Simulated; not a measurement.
What HF and r²SCAN cost for C4H9NSeSi

C4H9NSeSi (SMILES C#CCN(C)[SiH2][SeH]) has 16 atoms, and is taken here as neutral and with spin multiplicity 1. A run at the r²SCAN-D4/def2-SVP level (165 basis functions) took 2.5 s, on 4 threads of an Arm Neoverse V1.

Neighbour distances include: Si–Se 2.29 Å, Si–N 1.71 Å, C–N 1.45 Å, C–C 1.20 to 1.45 Å. Single points, computed with an electronic-structure code. Each run used 4 threads of an Arm Neoverse V1.

Method     Basis                     Energy (hartree)  Wall time  Notes
r²SCAN-D4  def2-SVP (165 functions)  −2902.89374       2.5 s      no search from other starts
HF         STO-3G (61 functions)     −2867.71260       0.32 s

No cost ratio is given, since the runs differ in settings.

The r²SCAN-D4/def2-SVP run was launched with:
    dft run input.yaml --threads 4 --pin off --max-ram 7830MiB --events-out events.jsonl --progress --plain --runs-dir runs

Times are wall-clock times, each measured once on a host shared with other jobs, which makes it rough. The times of the program are those of a development build of December 2026. Unless noted, its times include a search for a lower state from other starts. The results hold for the settings shown, and need not be converged.
